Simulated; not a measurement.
# Timings for CH6NSi: PBE, CCSD(T) and more

CH6NSi has 9 atoms, and is taken here with a charge of −1 and with spin multiplicity 1. A run at the CCSD(T)/def2-TZVPPD level (224 basis functions) finished in 92 s, on 2 threads of an Arm Neoverse V1. Every run below took under five minutes.

Neighbour distances include: Si–N 1.99 Å, C–N 1.29 Å, Si–H 1.52 to 1.57 Å, N–H 1.02 Å. Single points, run with an electronic-structure code. Settings: def2-TZVPPD (224 functions). Hardware for each run: 2 threads of an Arm Neoverse V1.

| Method | Energy (hartree) | Correlation energy (hartree) | HOMO–LUMO gap (eV) | Wall time | Notes |
| --- | --- | --- | --- | --- | --- |
| PBE-D4 | −385.66902 | – | – | 3.0 s |  |
| r²SCAN-D4 | −385.85425 | – | – | 7.0 s |  |
| B3LYP-D4 | −385.98440 | – | – | 4.4 s |  |
| PBE0-D4 | −385.70226 | – | 4.39 | 3.8 s |  |
| ωB97M-V | −385.86635 | – | – | 14 s |  |
| CCSD(T) | −385.29913 | −0.60144 | – | 92 s | 7 frozen orbitals |

At the same numerical settings on the same kind of machine, r²SCAN-D4 took about 2.4 times as long as PBE-D4, ωB97M-V about 4.6 times and CCSD(T) about 31 times.

The CCSD(T) run was launched with `dft run in.yaml --threads 2 --pin off --events-out ev --progress --plain --max-ram 4352MiB`.

Times are wall-clock times, each measured once on a host shared with other jobs, which makes it rough. The times of the program are those of a development build of December 2026. Unless noted, its times include a search for a lower state from other starts. Results belong to these settings; their convergence is not shown here.
